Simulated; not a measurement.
# How long does CCSD(T) take for CH7ClOSi2?

CH7ClOSi2 (SMILES CO[SiH2][SiH2]Cl) has 12 atoms, and is taken here as neutral and with spin multiplicity 1. A run at the CCSD(T)/def2-TZVPP level (286 basis functions) needed 4.0 min, on 4 threads of an Arm Neoverse V1.

Neighbour distances include: Si–Cl 2.07 Å, Si–Si 2.34 Å, Si–O 1.65 Å, C–O 1.41 Å. Single points, run with an electronic-structure code. Each one ran with 4 threads of an Arm Neoverse V1.

| Method | Basis | Energy (hartree) | Correlation energy (hartree) | HOMO–LUMO gap (eV) | Dipole (D) | Wall time | Notes |
| --- | --- | --- | --- | --- | --- | --- | --- |
| LDA | def2-TZVPP (286 functions) | −1152.11963 | – | 4.99 | – | 1.6 s |  |
| BLYP-D4 | def2-TZVPP (286 functions) | −1156.84684 | – | 5.25 | – | 2.5 s |  |
| B97M-V | def2-TZVPP (286 functions) | −1156.59026 | – | 5.71 | – | 13 s |  |
| r²SCAN-D4 | def2-TZVPP (286 functions) | −1156.73440 | – | 5.75 | 2.20 | 6.0 s | also forces |
| HSE06-D4 | def2-TZVPP (286 functions) | −1156.33165 | – | 6.48 | – | 4.6 s |  |
| PBE0-D4 | def2-TZVPP (286 functions) | −1156.35933 | – | 7.25 | – | 4.3 s |  |
| r²SCANh-D4 | def2-TZVPP (286 functions) | −1156.72463 | – | 6.49 | – | 7.0 s |  |
| PBE-QIDH | def2-TZVPP (286 functions) | −1156.08391 | – | – | – | 7.0 s | 17 frozen orbitals |
| MP2 | def2-QZVPP (534 functions) | −1155.28599 | −0.91261 | – | – | 28 s | 17 frozen orbitals |
| RPA@PBE | def2-TZVPP (286 functions) | −1155.71925 | −1.45185 | – | – | 6.5 s | 17 frozen orbitals |
| CCSD(T) | def2-TZVPP (286 functions) | −1155.27928 | −0.94267 | – | – | 4.0 min | 17 frozen orbitals |

On like hardware and at like settings, PBE-QIDH/def2-TZVPP took about 4.4 times as long as LDA/def2-TZVPP, RPA@PBE/def2-TZVPP about 4.1 times and CCSD(T)/def2-TZVPP about 150 times. No ratio to LDA/def2-TZVPP is drawn for r²SCAN-D4/def2-TZVPP or MP2/def2-QZVPP, since the runs differ in settings.

The CCSD(T)/def2-TZVPP run was launched with `dft run in.yaml --threads 4 --pin off --events-out ev --progress --plain --max-ram 10444MiB`.

Each time is the wall time of a single run on a host shared with other jobs, which makes it rough. The program was a development build of December 2026, and later builds may differ in speed. Unless noted, its times include a search for a lower state from other starts. The results hold for the settings shown, and need not be converged.
